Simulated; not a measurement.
# Timings for Si9: PBE, PBE0 and more

Si9 has 9 atoms, and is taken here as neutral and with spin multiplicity 1. A run at the PBE0-D4/def2-TZVPD level (387 basis functions) finished in 33 s, on 4 threads of an Arm Neoverse V1. Every run below took under a minute.

Neighbour distances: Si–Si 2.27 to 2.63 Å. Single points, computed with an electronic-structure code. Settings: def2-TZVPD (387 functions); no search from other starts. Each run used 4 threads of an Arm Neoverse V1.
- PBE-D4 (started from an earlier run): 14 s; energy −2604.19344 hartree, HOMO–LUMO gap 0.40 eV
- LC-ωPBE (started from an earlier run): 25 s; energy −2604.45220 hartree, HOMO–LUMO gap 4.93 eV
- PBE0-D4: 33 s; energy −2604.38354 hartree, HOMO–LUMO gap 1.50 eV

No ratio to PBE-D4 is drawn for LC-ωPBE or PBE0-D4, because of different settings or a start from an earlier run.

The PBE0-D4 run was launched with `dft run in.yaml --threads 4 --pin off --events-out ev --progress --plain --max-ram 6963MiB`.

Each time is the wall time of a single run on a host shared with other jobs, which makes it rough. The program was a development build of December 2026, and later builds may differ in speed. The results hold for the settings shown, and need not be converged.
